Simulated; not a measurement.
# What HF and r²SCAN cost for InGeSiH2

InGeSiH2 has 5 atoms, and is taken here as neutral and with spin multiplicity 2. A run at the r²SCAN-D4/def2-SVP level (86 basis functions) took 11 s, on 1 thread of an Arm Neoverse V1.

Neighbour distances: In–Ge 3.17 Å, In–Si 2.97 Å, Ge–Si 2.37 Å, Ge–H 1.69 Å. No bond of normal length joins InGeSiH and H, which come within 2.25 Å. Single points, run with an electronic-structure code. Settings: unrestricted. Hardware for each run: 1 thread of an Arm Neoverse V1.
- r²SCAN-D4 (def2-SVP, 86 functions; no search from other starts; core potential): 11 s; energy −2557.40749 hartree
- HF (STO-3G, 56 functions): 14 s; energy −8021.14274 hartree

No cost ratio is given, since the runs differ in settings. ⟨S²⟩ of the unrestricted determinant reaches 0.96, against 0.75 for a pure spin state.

The r²SCAN-D4/def2-SVP run was launched with `dft run input.yaml --threads 1 --pin off --max-ram 2610MiB --events-out events.jsonl --progress --plain --runs-dir runs`.

Times are wall-clock times, each measured once on a host shared with other jobs, which makes it rough. The times of the program are those of a development build of December 2026. Unless noted, its times include a search for a lower state from other starts. Results belong to these settings; their convergence is not shown here.
